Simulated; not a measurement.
The cost of calculations on GaPNHF

GaPNHF (SMILES [F][Ga+][N-][PH-]) has 5 atoms, and is taken here with a charge of −1 and with spin multiplicity 1. A run at the CCSD(T)/def2-SVPD level (113 basis functions) needed 14 s, on 2 threads of an Arm Neoverse V1. Every run below took under a minute.

Neighbour distances: Ga–F 1.92 Å, Ga–N 1.98 Å, P–N 1.59 Å, P–H 1.52 Å. Single points, computed with an electronic-structure code. Each run used 2 threads of an Arm Neoverse V1.

Method   Basis                        Energy (hartree)  Correlation energy (hartree)  HOMO–LUMO gap (eV)  Wall time  Notes
PBE0     def2-TZVPD (183 functions)   −2421.01490       –                             3.20                4.8 s      also forces
MP2      def2-TZVPPD (196 functions)  −2419.41925       −0.84058                      –                   6.0 s      16 frozen orbitals
CCSD(T)  def2-SVPD (113 functions)    −2418.78741       −0.75929                      –                   14 s       16 frozen orbitals

No ratio to PBE0/def2-TZVPD is drawn for MP2/def2-TZVPPD or CCSD(T)/def2-SVPD, since the runs differ in settings.

Another geometry was used too. Neighbour distances: Ga–F 1.91 Å, Ga–N 2.00 Å, P–N 1.53 Å, P–H 1.53 Å. Single point, run with an electronic-structure code. Settings: def2-SVPD (113 functions); no search from other starts. r²SCAN-D4 took 2.0 s on 2 threads of an Arm Neoverse V1. Result: energy −2420.90991 hartree.

The CCSD(T)/def2-SVPD run was launched with:
    dft run input.yaml --threads 2 --pin off --max-ram 4350MiB --events-out events.jsonl --progress --plain --runs-dir runs

Each time is the wall time of a single run on a host shared with other jobs, which makes it rough. The times of the program are those of a development build of December 2026. Unless noted, its times include a search for a lower state from other starts. Results belong to these settings; their convergence is not shown here.
